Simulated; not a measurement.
# WTeO6: results and run times by method

The system is a crystal of composition WTeO6. A run at the HSE06 level (8 atoms, 4×4×4 k mesh) needed 53 s, on 4 threads of an Intel Xeon 6975P-C (Granite Rapids). Every run below took under a minute.

Cell: 8 atoms, space group Fm-3m, edges of 5.337 Å, angles of 60°, 13.44 Å³ per atom. Single points with forces, stress and bands on a path, run with an electronic-structure code. Settings: no spin polarisation. Each run used 4 threads of an Intel Xeon 6975P-C (Granite Rapids).
- PBE (plane waves to 420 eV with PAW; 6×6×6 mesh): 2.2 s; gap 1.77 eV, pressure 6.8 GPa, largest force 0.184 eV/Å
- r²SCAN (plane waves to 500 eV with PAW; 6×6×6 mesh): 2.9 s; gap 2.27 eV, pressure 0.0 GPa, largest force 0.000 eV/Å
- HSE06 (plane waves to 420 eV with PAW; 4×4×4 mesh; also fields on a grid): 53 s; gap 3.33 eV, pressure −2.6 GPa, largest force 0.105 eV/Å
- PBE0 (plane waves to 420 eV with PAW; 4×4×4 mesh): 37 s; gap 4.09 eV, pressure −2.6 GPa, largest force 0.100 eV/Å

No ratio to PBE is drawn for r²SCAN, HSE06 or PBE0, since the runs differ in settings.

Starting cell: 8 atoms, space group Fm-3m, edges of 5.394 Å, angles of 60°, 13.87 Å³ per atom. Relaxation of cell and atoms, run with an electronic-structure code. Further output: fields on a grid. Settings: plane waves to 500 eV with PAW; a 6×6×6 k mesh; no spin polarisation. r²SCAN took 11 s on 4 threads of an Intel Xeon 6975P-C (Granite Rapids). Result: relaxed volume 13.44 Å³/atom, gap 2.27 eV.

The HSE06 run was launched with `dft run input.yaml --threads 4 --pin off --max-ram 5529MiB --backend cpu --events-out ev --progress --plain --runs-dir out`.

Times are wall-clock times, each measured once on a host shared with other jobs, which makes it rough. The program was a development build of December 2026, and later builds may differ in speed. Gaps are read on the k mesh, which can miss the band edges. Results belong to these settings; their convergence is not shown here.
